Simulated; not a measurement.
# Timings for CH6SSiTe: PBE and BHLYP

CH6SSiTe (SMILES C[Te][SiH2]S) has 10 atoms, and is taken here as neutral and with spin multiplicity 1. A geometry optimisation at the BHLYP/def2-SVP level (106 basis functions) finished in 2.3 min, on 2 threads of an Arm Neoverse V1. Every run below took under five minutes.

Neighbour distances at the start include: Si–Te 2.46 Å, C–Te 2.11 Å, Si–S 2.23 Å, S–H 1.41 Å. Geometry optimisations, computed with an electronic-structure code. Settings: def2-SVP (106 functions); core potential.
- PBE: 30 s on 2 threads of an Intel Xeon 6975P-C (Granite Rapids); energy −996.81455 hartree, dipole 1.59 D
- BHLYP: 2.3 min on 2 threads of an Arm Neoverse V1; energy −997.11711 hartree, dipole 1.55 D

No cost ratio is given, since the runs differ in hardware and settings.

The BHLYP run was launched with `dft run input.yaml --threads 2 --pin off --max-ram 3072MiB --backend cpu --events-out ev --progress --plain --runs-dir out`.

Each time is the wall time of a single run on a host shared with other jobs, which makes it rough. The times of the program are those of a development build of December 2026. Unless noted, its times include a search for a lower state from other starts. Results belong to these settings; their convergence is not shown here.
